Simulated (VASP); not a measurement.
# NiCu5: results and run times by method

The system is a crystal of composition NiCu5. A run at the r²SCAN level (6 atoms, 18×18×4 k mesh) finished in 19 min in VASP, with 1 MPI rank on an AMD EPYC 9R45 (Zen 5).

Cell: 6 atoms, space group P-3m1, edges of 2.550, 2.550 and 12.496 Å, angles of 90°, 90° and 120°, 11.72 Å³ per atom. Single points with forces and stress, run with VASP 6.6.1. Settings: an 18×18×4 k mesh.

| Method | Basis | Gap (eV) | Pressure (GPa) | Largest force (eV/Å) | Wall time | Hardware | Notes |
| --- | --- | --- | --- | --- | --- | --- | --- |
| LDA | PAW (Cu, Ni), 600 eV | none | −13.9 | 0.058 | 20 min | 1 MPI rank, Intel Xeon (Emerald Rapids) | spin-polarised; also populations and fields on a grid |
| PBE | PAW (Cu, Ni), 520 eV | none | 0.5 | 0.010 | 8.3 min | 1 MPI rank, Intel Xeon 6975P-C (Granite Rapids) | no spin polarisation; also fields on a grid |
| r²SCAN | PAW (Cu, Ni), 520 eV | none | −6.1 | 0.028 | 19 min | 1 MPI rank, AMD EPYC 9R45 (Zen 5) | no spin polarisation |

No ratio to PBE is drawn for r²SCAN, since the runs differ in hardware and settings. The time of r²SCAN includes a first step with PBE, which took 4.7 min.

Each step of the r²SCAN run was launched with `mpirun -np 1 vasp_std > vasp.out`.

Each time is the wall time of a single run on a shared host, where other jobs can slow it. Some runs may not have reached the lowest state. The results hold for the settings shown, and need not be converged.
